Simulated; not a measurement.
# VMoO5: results and run times by method

The system is a crystal of composition VMoO5. A run at the r²SCAN level (14 atoms, 4×4×5 k mesh) took 12 s, on 4 threads of an Intel Xeon Platinum 8488C (Sapphire Rapids).

Cell: 14 atoms, space group P4/n, edges of 6.608, 6.608 and 4.265 Å, angles of 90°, 13.30 Å³ per atom. Single points with forces and stress, run with an electronic-structure code.

| Method | Basis | k mesh | Gap (eV) | Pressure (GPa) | Largest force (eV/Å) | Net moment (μB) | Wall time | Hardware | Notes |
| --- | --- | --- | --- | --- | --- | --- | --- | --- | --- |
| PBE | PAW (an earlier set), 420 eV | 4×4×5 | none | −0.4 | 2.524 | – | 4.3 s | 4 threads, Intel Xeon Platinum 8488C (Sapphire Rapids) | no spin polarisation |
| PBEsol | PAW, 420 eV | 4×4×4 | none | −4.6 | 2.641 | 1.95 | 66 s | 1 thread, Arm Neoverse V1 | spin-polarised; also populations |
| r²SCAN | PAW (an earlier set), 500 eV | 4×4×5 | none | −5.3 | 2.991 | – | 12 s | 4 threads, Intel Xeon Platinum 8488C (Sapphire Rapids) | no spin polarisation; also fields on a grid |

No ratio to PBE is drawn for r²SCAN, since the runs differ in settings. The forces show that the atoms are well away from equilibrium.

The r²SCAN run was launched with `dft run input.yaml --threads 4 --pin off --max-ram 10240MiB --backend cpu --events-out ev --progress --plain --runs-dir out`.

Each time is the wall time of a single run on a shared host, where other jobs can slow it. The times of the program are those of a development build of December 2026. The results hold for the settings shown, and need not be converged.
